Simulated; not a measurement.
# What r²SCAN and CCSD(T) cost for C2H4ClKSi

C2H4ClKSi has 9 atoms, and is taken here as neutral and with spin multiplicity 1. A run at the CCSD(T)/def2-SVP level (108 basis functions) finished in 15 s, on 2 threads of an Intel Xeon at 2.5 GHz (Skylake/Cascade Lake).

Neighbour distances include: K–Cl 2.95 Å, K–Si 3.10 Å, Si–Cl 2.27 Å, Si–C 1.89 Å. Single points, run with an electronic-structure code. Hardware for each run: 2 threads of an Intel Xeon at 2.5 GHz (Skylake/Cascade Lake).

| Method | Basis | Energy (hartree) | Correlation energy (hartree) | HOMO–LUMO gap (eV) | Dipole (D) | Wall time | Notes |
| --- | --- | --- | --- | --- | --- | --- | --- |
| PBE0 | def2-TZVPD (235 functions) | −1427.77969 | – | 3.40 | 9.40 | 21 s | also forces |
| MP2 | def2-TZVPP (235 functions) | −1426.53613 | −0.80211 | – | – | 14 s | 17 frozen orbitals |
| CCSD(T) | def2-SVP (108 functions) | −1425.93192 | −0.61613 | – | – | 15 s | 17 frozen orbitals |

No ratio to PBE0/def2-TZVPD is drawn for MP2/def2-TZVPP or CCSD(T)/def2-SVP, since the runs differ in settings.

Another geometry was used too. Neighbour distances include: K–Cl 2.83 Å, K–Si 3.01 Å, Si–Cl 2.18 Å, Si–C 1.89 Å. Single point, computed with an electronic-structure code. Settings: def2-SVP (108 functions); no search from other starts. r²SCAN-D4 took 5.7 s on 2 threads of an Intel Xeon at 2.5 GHz (Skylake/Cascade Lake). Result: energy −1427.75708 hartree.

The CCSD(T)/def2-SVP run was launched with `dft run input.yaml --threads 2 --pin off --max-ram 4350MiB --events-out events.jsonl --progress --plain --runs-dir runs`.

Times are wall-clock times, each measured once on a shared host, where other jobs can slow it. The times of the program are those of a development build of December 2026. Unless noted, its times include a search for a lower state from other starts. Results belong to these settings; their convergence is not shown here.
